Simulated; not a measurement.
# How long does CCSD(T) take for Ag2Se?

Ag2Se has 3 atoms, and is taken here with a charge of +1 and with spin multiplicity 2. A run at the CCSD(T)/def2-TZVP level (128 basis functions) finished in 24 s, on 4 threads of an Arm Neoverse V2, building on an earlier run.

Neighbour distances: Ag–Ag 3.50 Å, Ag–Se 2.45 Å. Single points, computed with an electronic-structure code. Settings: def2-TZVP (128 functions); unrestricted; no search from other starts; core potential; started from an earlier run. Hardware for each run: 4 threads of an Arm Neoverse V2.

| Method | Energy (hartree) | Correlation energy (hartree) | Wall time | Notes |
| --- | --- | --- | --- | --- |
| PBE-D4 | −2694.99133 | – | 2.4 s |  |
| r²SCAN-D4 | −2695.40861 | – | 6.5 s |  |
| B3LYP-D4 | −2695.46708 | – | 3.3 s |  |
| CAM-B3LYP-D4 | −2695.37793 | – | 3.8 s |  |
| LC-ωPBE | −2695.03143 | – | 3.2 s |  |
| RPA@PBE | −2693.42839 | −1.57624 | 4.2 s | 9 frozen orbitals |
| CCSD(T) | −2693.07276 | −1.14608 | 24 s | 9 frozen orbitals |

No ratio to PBE-D4 is drawn for the higher levels, because of different settings or a start from an earlier run.

The CCSD(T) run was launched with `dft run in.yaml --threads 4 --pin off --events-out ev --progress --plain --max-ram 3916MiB`.

Times are wall-clock times, each measured once on a shared host, where other jobs can slow it. The program was a development build of December 2026, and later builds may differ in speed. Results belong to these settings; their convergence is not shown here.
